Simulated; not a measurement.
# What r²SCAN and CCSD(T) cost for C5H7NS2

C5H7NS2 (SMILES CCSc1cncs1) has 15 atoms, and is taken here as neutral and with spin multiplicity 1. A run at the CCSD(T)/def2-SVP level (155 basis functions) needed 44 s, on 4 threads of an Arm Neoverse V1. Every run below took under a minute.

Neighbour distances: C–S 1.74 to 1.84 Å, C–N 1.30 to 1.37 Å, C–C 1.38 to 1.52 Å, C–H 1.09 to 1.10 Å. Single points, computed with an electronic-structure code. Hardware for each run: 4 threads of an Arm Neoverse V1.
- MP2 (def2-TZVPP, 368 functions; 16 frozen orbitals): 14 s; energy −1044.39051 hartree, correlation energy −1.37380 hartree
- CCSD(T) (def2-SVP, 155 functions; 16 frozen orbitals): 44 s; energy −1043.67225 hartree, correlation energy −1.21353 hartree

No cost ratio is given, since the runs differ in settings.

Another geometry was used too. Neighbour distances: C–S 1.74 to 1.83 Å, C–N 1.28 to 1.35 Å, C–C 1.37 to 1.52 Å, C–H 1.07 to 1.09 Å. Single point, computed with an electronic-structure code. Settings: def2-SVP (155 functions); no search from other starts. r²SCAN-D4 took 2.7 s on 4 threads of an Arm Neoverse V1. Result: energy −1045.23916 hartree.

The CCSD(T)/def2-SVP run was launched with `dft run input.yaml --threads 4 --pin off --max-ram 7830MiB --events-out events.jsonl --progress --plain --runs-dir runs`.

Times are wall-clock times, each measured once on a host shared with other jobs, which makes it rough. The times of the program are those of a development build of December 2026. Unless noted, its times include a search for a lower state from other starts. The results hold for the settings shown, and need not be converged.
